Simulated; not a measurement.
What PBE and r²SCAN cost for CsTlCl3

The system is a periodic cell of composition CsTlCl3. A relaxation of cell and atoms at the r²SCAN level (5 atoms, 8×8×8 k mesh) took 23 min, on 1 thread of a virtual AMD Turin (Zen 5).

Starting cell: 5 atoms, edges of 5.580 Å, angles of 90°, 34.75 Å³ per atom. Relaxations of cell and atoms, run with an electronic-structure code. Settings: an 8×8×8 k mesh; no spin polarisation.

Method  Basis        Relaxed volume (Å³/atom)  Gap (eV)  Wall time  Hardware
PBE     PAW, 420 eV  35.05                     none      12 min     1 thread, Arm Neoverse V2
r²SCAN  PAW, 500 eV  33.53                     none      23 min     1 thread, virtual AMD Turin (Zen 5)

No ratio is drawn from the two times, since the runs differ in hardware and settings.

The r²SCAN run was launched with:
    dft run input.yaml --threads 1 --pin off --max-ram 3072MiB --backend cpu --events-out ev --progress --plain --runs-dir out

Each time is the wall time of a single run on a host shared with other jobs, which makes it rough. The program was a development build of December 2026, and later builds may differ in speed. Results belong to these settings; their convergence is not shown here.
